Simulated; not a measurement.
TaMo2: results and run times by method

The system is a crystal of composition TaMo2. A run at the r²SCAN level (6 atoms, 10×10×4 k mesh) needed 35 s, on 1 thread of an Arm Neoverse V2. Every run below took under five minutes.

Starting cell: 6 atoms, space group P4/nmm, edges of 3.193, 3.193 and 9.709 Å, angles of 90°, 16.50 Å³ per atom. Relaxation of cell and atoms, computed with an electronic-structure code. Settings: plane waves to 420 eV with PAW; a 10×10×4 k mesh; no spin polarisation. PBE took 74 s on 1 thread of an Arm Neoverse V2. Result: relaxed volume 16.53 Å³/atom, no gap.

Another cell: 6 atoms, space group P4/nmm, edges of 3.197, 3.197 and 9.702 Å, angles of 90°, 16.53 Å³ per atom. Single point with forces and stress, run with an electronic-structure code. Settings: plane waves to 500 eV with PAW; a 10×10×4 k mesh; no spin polarisation. r²SCAN took 35 s on 1 thread of an Arm Neoverse V2. Result: no gap, pressure −2.9 GPa, largest force 0.040 eV/Å.

The r²SCAN run was launched with:
    dft run input.yaml --threads 1 --pin off --max-ram 2560MiB --backend cpu --events-out ev --progress --plain --runs-dir out

Each time is the wall time of a single run on a shared host, where other jobs can slow it. The times of the program are those of a development build of December 2026. Results belong to these settings; their convergence is not shown here.
